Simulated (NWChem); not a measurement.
What TPSS and B3LYP cost for C3H3FN

C3H3FN (SMILES C[C-](F)C#N) has 8 atoms, and is taken here with a charge of −1 and with spin multiplicity 1. A run at the B3LYP/6-31G* level (81 basis functions) needed 18 s in NWChem, on 1 thread of an AMD EPYC 9R45 (Zen 5).

Neighbour distances: C–F 1.45 Å, C–N 1.17 Å, C–C 1.37 to 1.51 Å, C–H 1.09 to 1.11 Å. Single points with forces, computed with NWChem 7.3.0. Hardware for each run: 1 thread of an AMD EPYC 9R45 (Zen 5).

Method  Basis                      Energy (hartree)  HOMO–LUMO gap (eV)  Wall time  Notes
TPSS    6-311+G** (128 functions)  −270.80729        2.02                30 s
HF      3-21G (51 functions)       −267.68172        12.61               2.1 s
B3LYP   6-31G* (81 functions)      −270.66393        4.88                18 s       Cartesian functions

No ratio to TPSS/6-311+G** is drawn for B3LYP/6-31G*, since the runs differ in settings. The highest filled level lies above zero in at least one run, where the extra charge is then held only by the finite basis.

The B3LYP/6-31G* run was launched with:
    python run.py

Times are wall-clock times, each measured once on a host shared with other jobs, which makes it rough. The results hold for the settings shown, and need not be converged.
